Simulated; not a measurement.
How long does r²SCAN take for SrAl2Ge2?

The system is a crystal of composition SrAl2Ge2. A relaxation of cell and atoms at the r²SCAN level (5 atoms, 12×12×6 k mesh) needed 3.2 min, on 2 threads of an Intel Xeon at 2.5 GHz (Skylake/Cascade Lake). Every run below took under five minutes.

Starting cell: 5 atoms, space group P-3m1, edges of 4.228, 4.228 and 7.471 Å, angles of 90°, 90° and 120°, 23.13 Å³ per atom. Relaxations of cell and atoms, computed with an electronic-structure code. Settings: a 12×12×6 k mesh; no spin polarisation.

Method  Basis        Relaxed volume (Å³/atom)  Gap (eV)  Wall time  Hardware                                                 Notes
PBE     PAW, 420 eV  23.54                     none      41 s       1 thread, Intel Xeon 6975P-C (Granite Rapids)            also fields on a grid
r²SCAN  PAW, 500 eV  23.11                     none      3.2 min    2 threads, Intel Xeon at 2.5 GHz (Skylake/Cascade Lake)

No ratio is drawn from the two times, since the runs differ in hardware and settings.

The r²SCAN run was launched with:
    dft run input.yaml --threads 2 --pin off --max-ram 5120MiB --backend cpu --events-out ev --progress --plain --runs-dir out

Times are wall-clock times, each measured once on a shared host, where other jobs can slow it. The program was a development build of December 2026, and later builds may differ in speed. Results belong to these settings; their convergence is not shown here.
